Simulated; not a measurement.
# How long does PBE0 take for SiH4O2?

SiH4O2 has 7 atoms, and is taken here as neutral and with spin multiplicity 3, which need not be its ground state. A run at the PBE0-D4/def2-TZVP level (123 basis functions) needed 7.5 s, on 2 threads of an Intel Xeon at 2.7 GHz. Every run below took under ten seconds.

Neighbour distances: Si–O 1.66 Å, Si–H 1.48 to 1.50 Å, O–H 0.97 Å. Single points, computed with an electronic-structure code. Settings: def2-TZVP (123 functions); unrestricted; no search from other starts. Each one ran with 2 threads of an Intel Xeon at 2.7 GHz.

| Method | Energy (hartree) | Wall time | Notes |
| --- | --- | --- | --- |
| PBE-D4 | −441.95496 | 2.8 s | started from an earlier run |
| r²SCAN-D4 | −442.15470 | 5.5 s | started from an earlier run |
| PBE0-D4 | −441.96060 | 7.5 s |  |

No ratio to PBE-D4 is drawn for r²SCAN-D4 or PBE0-D4, because of different settings or a start from an earlier run.

The PBE0-D4 run was launched with `dft run in.yaml --threads 2 --pin off --events-out ev --progress --plain --max-ram 4352MiB`.

Each time is the wall time of a single run on a host shared with other jobs, which makes it rough. The times of the program are those of a development build of December 2026. Results belong to these settings; their convergence is not shown here.
